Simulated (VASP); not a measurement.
# What PBE and r²SCAN cost for PrSF

The system is a crystal of composition PrSF. A run at the r²SCAN+U level (6 atoms, 5×5×3 k mesh) needed 14 min in VASP, with 1 MPI rank on an AMD EPYC (Zen 5).

Cell: 6 atoms, space group P4/nmm, edges of 3.957, 3.957 and 6.923 Å, angles of 90°, 18.06 Å³ per atom. Single points with forces and stress, computed with VASP 6.6.1.
- PBE (plane waves to 520 eV with PAW (F, Pr, S); 7×7×4 mesh; spin-polarised; also populations and field gradients): 9.9 min with 1 MPI rank on an Intel Xeon Platinum 8375C (Ice Lake); gap 0.09 eV, pressure 0.9 GPa, largest force 0.037 eV/Å, net moment 4.00 μB
- r²SCAN+U (plane waves to 800 eV with PAW (F, Pr, S); 5×5×3 mesh; U = 2.5 eV on Pr; no spin polarisation): 14 min with 1 MPI rank on an AMD EPYC (Zen 5); no gap, pressure −0.3 GPa, largest force 0.159 eV/Å

No ratio is drawn from the two times, since the runs differ in hardware and settings. The time of r²SCAN+U includes a first step with PBE, which took 2.2 min.

Each step of the r²SCAN+U run was launched with `mpirun -np 1 vasp_std > vasp.out`.

Each time is the wall time of a single run on a host shared with other jobs, which makes it rough. Gaps are read on the k mesh, which can miss the band edges. Some runs may not have reached the lowest state. The results hold for the settings shown, and need not be converged.
